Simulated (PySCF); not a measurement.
# C6H4N2O at 2 levels of theory: results, times and hardware

C6H4N2O (SMILES C#CC(=O)N=C(C)C#N) has 13 atoms, and is taken here as neutral and with spin multiplicity 1. An NMR calculation at the PBE0/pcSseg-1 level (173 basis functions) took 30 s in PySCF, on 1 thread of an Arm Neoverse V1. Every run below took under a minute.

Neighbour distances: C–O 1.21 Å, C–N 1.14 to 1.36 Å, C–C 1.20 to 1.50 Å, C–H 1.05 to 1.09 Å. NMR calculations with field gradients, run with PySCF 2.14.0 (with in-house routines). Settings: pcSseg-1 (173 functions); density fitting. Each run used 1 thread of an Arm Neoverse V1.
- PBE0 (also fields on a grid): 30 s; mean C shielding 83.5 ppm, mean H shielding 29.29 ppm, HOMO–LUMO gap 5.64 eV
- X3LYP: 22 s; mean C shielding 79.3 ppm, mean H shielding 29.43 ppm, HOMO–LUMO gap 5.35 eV

No ratio is drawn from the two times, since the runs differ in settings.

Each time is the wall time of a single run on a shared host, where other jobs can slow it. Results belong to these settings; their convergence is not shown here.
